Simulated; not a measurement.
# The cost of calculations on In35Se36

The system is a supercell of composition In35Se36 with a charge of −1 per cell. A run at the HSE06 level (71 atoms, 1×1×1 shifted k mesh) needed 42 s, on one NVIDIA H100 GPU and 5 threads of an AMD EPYC 7R13 (Zen 3), building on an earlier run. Every run below took under a minute.

Cell: 71 atoms, edges of 11.921, 11.921 and 16.895 Å, angles of 76.4°, 76.4° and 60°, 28.18 Å³ per atom. Single points with forces, computed with an electronic-structure code. Settings: no spin polarisation. Each run used one NVIDIA H100 GPU and 5 threads of an AMD EPYC 7R13 (Zen 3).
- PBEsol (plane waves to 420 eV with PAW (an earlier set); 2×2×2 shifted mesh; started from an earlier run; also populations and analysis of states): 16 s; gap 0.99 eV, largest force 0.171 eV/Å
- r²SCAN (plane waves to 500 eV with PAW (an earlier set); 2×2×2 shifted mesh): 7.2 s; gap 1.31 eV, largest force 0.247 eV/Å
- HSE06 (plane waves to 420 eV with PAW (an earlier set); 1×1×1 shifted mesh; started from an earlier run; also populations and analysis of states): 42 s; gap 1.82 eV, largest force 0.221 eV/Å

No ratio to PBEsol is drawn for r²SCAN or HSE06, since the runs differ in settings.

Each time is the wall time of a single run on a host shared with other jobs, which makes it rough. Other jobs may have used the GPU too. The times of the program are those of a development build of December 2026. Gaps lie between the cell's highest filled and lowest empty level on the k mesh. The results hold for the settings shown, and need not be converged.
